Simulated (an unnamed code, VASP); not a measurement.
What PBE and G₀W₀@PBE cost for CeO2

The system is a crystal of composition CeO2. A run at the G₀W₀@PBE level (3 atoms, 6×6×6 k mesh) needed 27 min in VASP, with 1 MPI rank on an Intel Xeon.

Cell: 3 atoms, space group Fm-3m, edges of 3.826 Å, angles of 60°, 13.20 Å³ per atom. Single points, run with VASP 6.6.1. Settings: no spin polarisation.

Method    Basis                      k mesh  Gap (eV)  Pressure (GPa)  Wall time  Hardware                      Notes
PBE       PAW (Ce, O), 600 eV        6×6×6   2.06      5.4             19 s       1 MPI rank, AMD EPYC (Zen 5)
HSE06     PAW (Ce, O), 520 eV        3×3×3   3.82      −1.9            2.8 min    1 MPI rank, AMD EPYC (Zen 5)
G₀W₀@PBE  PAW (Ce_GW, O_GW), 500 eV  6×6×6   4.12      –               27 min     1 MPI rank, Intel Xeon        284 bands; screening to 143 eV; PRECFOCK = Fast

No ratio to PBE is drawn for HSE06 or G₀W₀@PBE, since the runs differ in hardware or settings. The 4.12 eV of G₀W₀@PBE is a quasiparticle gap; its starting point has 2.07 eV. The time of HSE06 includes a first step with PBE, which took 7.8 s. Of the 27 min for G₀W₀@PBE, the GW step itself took 26 min.

Another cell: 3 atoms, space group Fm-3m, edges of 3.845 Å, angles of 60°, 13.40 Å³ per atom. Single points with forces and stress, run with the unnamed code. Settings: no spin polarisation.

Method                           Basis        k mesh  Gap (eV)  Pressure (GPa)  Notes
PBE                              PAW, 420 eV  8×8×8   1.94      2.7             also bands on a path
r²SCAN                           PAW, 500 eV  6×6×6   2.32      0.0
dielectric-dependent PBE hybrid  PAW, 420 eV  6×6×6   3.21      −1.2            also bands on a path

No ratio to PBE is drawn for r²SCAN, dielectric-dependent PBE hybrid (CPU) or dielectric-dependent PBE hybrid (GPU), since the runs differ in hardware or settings.

Starting cell: 3 atoms, space group Fm-3m, edges of 3.824 Å, angles of 60°, 13.18 Å³ per atom. Relaxations of cell and atoms, computed with VASP 6.6.1. Settings: plane waves to 600 eV with PAW (Ce, O); an 8×8×8 k mesh; no spin polarisation.

Method  Relaxed volume (Å³/atom)  Gap (eV)  Wall time  Hardware
PBE     13.59                     1.87      60 s       1 MPI rank, Intel Xeon
r²SCAN  13.38                     2.17      7.2 min    1 MPI rank, Intel Xeon Platinum 8259CL (Cascade Lake)

No cost ratio is given, since the runs differ in hardware and settings. The cell relaxes to 13.38 Å³ per atom with r²SCAN, against 13.59 with PBE. The time of r²SCAN includes a first step with PBE, which took 57 s.

Starting cell: 3 atoms, space group Fm-3m, edges of 3.845 Å, angles of 60°, 13.40 Å³ per atom. Relaxation of cell and atoms, run with VASP 6.6.1. Settings: plane waves to 600 eV with PAW (Ce, O); a 6×6×6 k mesh; no spin polarisation. HSE06 took 63 min with 4 MPI ranks on an Intel Xeon Platinum 8488C (Sapphire Rapids). Result: relaxed volume 13.08 Å³/atom, gap 3.72 eV.

The time of HSE06 includes a first relaxation with PBE, which took 21 s.

Each step of the G₀W₀@PBE run was launched with:
    mpirun -np 1 vasp_std > vasp.out

Each time is the wall time of a single run on a host shared with other jobs, which makes it rough. Gaps are read on the k mesh, which can miss the band edges. Results belong to these settings; their convergence is not shown here.
